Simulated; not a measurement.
# What PBE and PBE0 cost for Si5O5

Si5O5 has 10 atoms, and is taken here as neutral and with spin multiplicity 3, which need not be its ground state. A run at the PBE0-D4/def2-TZVP level (340 basis functions) needed 34 s, on 4 threads of an Arm Neoverse V2. Every run below took under a minute.

Neighbour distances: Si–O 1.63 to 1.89 Å. Single points, run with an electronic-structure code. Settings: def2-TZVP (340 functions); unrestricted; no search from other starts. Each one ran with 4 threads of an Arm Neoverse V2.
- PBE-D4 (started from an earlier run): 9.5 s; energy −1822.98289 hartree
- LC-ωPBE (started from an earlier run): 38 s; energy −1823.31324 hartree
- PBE0-D4: 34 s; energy −1823.07608 hartree

No ratio to PBE-D4 is drawn for LC-ωPBE or PBE0-D4, because of different settings or a start from an earlier run.

The PBE0-D4 run was launched with `dft run in.yaml --threads 4 --pin off --events-out ev --progress --plain --max-ram 6963MiB`.

Each time is the wall time of a single run on a shared host, where other jobs can slow it. The program was a development build of December 2026, and later builds may differ in speed. The results hold for the settings shown, and need not be converged.
